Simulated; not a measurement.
# Zr3SiO8 at 4 levels of theory: results, times and hardware

The system is a crystal of composition Zr3SiO8. A run at the HSE06 level (12 atoms, 4×4×2 k mesh) took 47 s, on one NVIDIA H100 GPU and 2 threads of an AMD EPYC 7R13 (Zen 3). Every run below took under a minute.

Cell: 12 atoms, space group Cm, edges of 5.850, 5.850 and 7.640 Å, angles of 109.4°, 109.4° and 39.3°, 12.92 Å³ per atom. Single points with forces, stress and bands on a path, run with an electronic-structure code. Settings: no spin polarisation. Each one ran with one NVIDIA H100 GPU and 2 threads of an AMD EPYC 7R13 (Zen 3).
- PBE (plane waves to 420 eV with PAW; 8×8×4 mesh): 4.2 s; gap 3.37 eV, pressure 3.7 GPa, largest force 0.232 eV/Å
- r²SCAN (plane waves to 500 eV with PAW; 8×8×4 mesh; also fields on a grid): 10 s; gap 3.87 eV, pressure 0.0 GPa, largest force 0.001 eV/Å
- HSE06 (plane waves to 420 eV with PAW; 4×4×2 mesh; also fields on a grid): 47 s; gap 4.97 eV, pressure −1.8 GPa, largest force 0.226 eV/Å
- PBE0 (plane waves to 420 eV with PAW; 4×4×2 mesh; also fields on a grid): 51 s; gap 5.74 eV, pressure −1.8 GPa, largest force 0.218 eV/Å

No ratio to PBE is drawn for r²SCAN, HSE06 or PBE0, since the runs differ in settings.

Starting cell: 12 atoms, space group Cm, edges of 5.902, 5.902 and 7.675 Å, angles of 109.4°, 109.4° and 39.2°, 13.18 Å³ per atom. Relaxation of cell and atoms, computed with an electronic-structure code. Settings: plane waves to 500 eV with PAW; a 6×6×4 k mesh; no spin polarisation. r²SCAN took 19 s on one NVIDIA H100 GPU and 2 threads of an AMD EPYC 7R13 (Zen 3). Result: relaxed volume 12.92 Å³/atom, gap 3.88 eV.

Each time is the wall time of a single run on a shared host, where other jobs can slow it. Other jobs may have used the GPU too. The program was a development build of December 2026, and later builds may differ in speed. Gaps are read on the k mesh, which can miss the band edges. Results belong to these settings; their convergence is not shown here.
